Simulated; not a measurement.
How long does CCSDT(Q) take for GeSiNH?

GeSiNH has 4 atoms, and is taken here with a charge of +1 and with spin multiplicity 4, which need not be its ground state. A run at the CCSDT(Q)/cc-pVDZ level (64 basis functions) needed 84 s, on 1 thread of an Arm Neoverse V2. Every run below took under five minutes.

Neighbour distances: Ge–Si 2.27 Å, Si–N 1.66 Å, Ge–H 1.82 Å, Si–H 1.69 Å. Single points, computed with an electronic-structure code. Hardware for each run: 1 thread of an Arm Neoverse V2.

Method     Basis                   Energy (hartree)  Correlation energy (hartree)  Wall time  Notes
PBE        cc-pVDZ (64 functions)  −2420.81124       –                             8.0 s      unrestricted
r²SCAN     cc-pVDZ (64 functions)  −2421.26403       –                             37 s       unrestricted; also forces
HF         cc-pVDZ (64 functions)  −2418.88454       –                             7.5 s      unrestricted
B3LYP      cc-pVDZ (64 functions)  −2421.39451       –                             9.0 s      unrestricted
CAM-B3LYP  cc-pVDZ (64 functions)  −2421.42008       –                             9.0 s      unrestricted
HSE06      cc-pVDZ (64 functions)  −2420.87743       –                             10 s       unrestricted
B2PLYP     cc-pVDZ (64 functions)  −2420.73591       –                             12 s       20 frozen orbitals; unrestricted
MP2        6-31G (53 functions)    −2418.60963       −0.14239                      6.5 s      20 frozen orbitals; restricted open-shell
RPA@PBE    cc-pVDZ (64 functions)  −2419.30735       −0.47788                      14 s       20 frozen orbitals; unrestricted
CCSD(T)    cc-pVDZ (64 functions)  −2419.17451       −0.28996                      29 s       20 frozen orbitals; unrestricted; also forces
CCSDT(Q)   cc-pVDZ (64 functions)  −2419.17792       −0.29338                      84 s       20 frozen orbitals; unrestricted

No ratio to PBE/cc-pVDZ is drawn for the higher levels, because of different settings or searches for a lower state. CCSDT(Q)/cc-pVDZ lies 3.41 millihartree below CCSD(T)/cc-pVDZ.

The CCSDT(Q)/cc-pVDZ run was launched with:
    dft run in.yaml --threads 1 --pin off --events-out ev --progress --plain --max-ram 2393MiB

Each time is the wall time of a single run on a host shared with other jobs, which makes it rough. The times of the program are those of a development build of December 2026. Unless noted, its times include a search for a lower state from other starts. The results hold for the settings shown, and need not be converged.
